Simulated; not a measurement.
# CH3InSi: results and run times by method

CH3InSi has 6 atoms, and is taken here as neutral and with spin multiplicity 1. A run at the r²SCAN-D4/def2-SVP level (73 basis functions) took 1.4 s, on 2 threads of an Arm Neoverse V2. Every run below took under ten seconds.

Neighbour distances: In–Si 1.69 Å, In–C 1.58 Å, In–H 1.43 to 1.47 Å. Single points, run with an electronic-structure code. Hardware for each run: 2 threads of an Arm Neoverse V2.
- r²SCAN-D4 (def2-SVP, 73 functions; no search from other starts; core potential): 1.4 s; energy −518.31955 hartree
- HF (STO-3G, 44 functions): 1.7 s; energy −6006.49374 hartree

No ratio is drawn from the two times, since the runs differ in settings.

The r²SCAN-D4/def2-SVP run was launched with `dft run input.yaml --threads 2 --pin off --max-ram 4350MiB --events-out events.jsonl --progress --plain --runs-dir runs`.

Times are wall-clock times, each measured once on a host shared with other jobs, which makes it rough. The times of the program are those of a development build of December 2026. Unless noted, its times include a search for a lower state from other starts. The results hold for the settings shown, and need not be converged.
